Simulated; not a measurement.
# Ti12C8H2O2F6 at 2 levels of theory: results, times and hardware

The system is a sheet of composition Ti12C8H2O2F6. A run at the r²SCAN level (30 atoms, 7×7×1 k mesh) needed 31 s, on 8 threads of an Intel Xeon 6975P-C (Granite Rapids).

Cell: 30 atoms, edges of 6.151, 6.151 and 41.800 Å, angles of 90°, 90° and 120°. Single points, run with an electronic-structure code. Settings: a 7×7×1 k mesh; no spin polarisation. Hardware for each run: 8 threads of an Intel Xeon 6975P-C (Granite Rapids).

| Method | Basis | Gap (eV) | Wall time |
| --- | --- | --- | --- |
| PBE | PAW, 420 eV | none | 18 s |
| r²SCAN | PAW, 500 eV | none | 31 s |

No cost ratio is given, since the runs differ in settings.

The r²SCAN run was launched with `dft run input.yaml --threads 8 --pin off --max-ram 24576MiB --backend cpu --events-out ev --progress --plain --runs-dir out`.

Times are wall-clock times, each measured once on a host shared with other jobs, which makes it rough. The program was a development build of December 2026, and later builds may differ in speed. The results hold for the settings shown, and need not be converged.
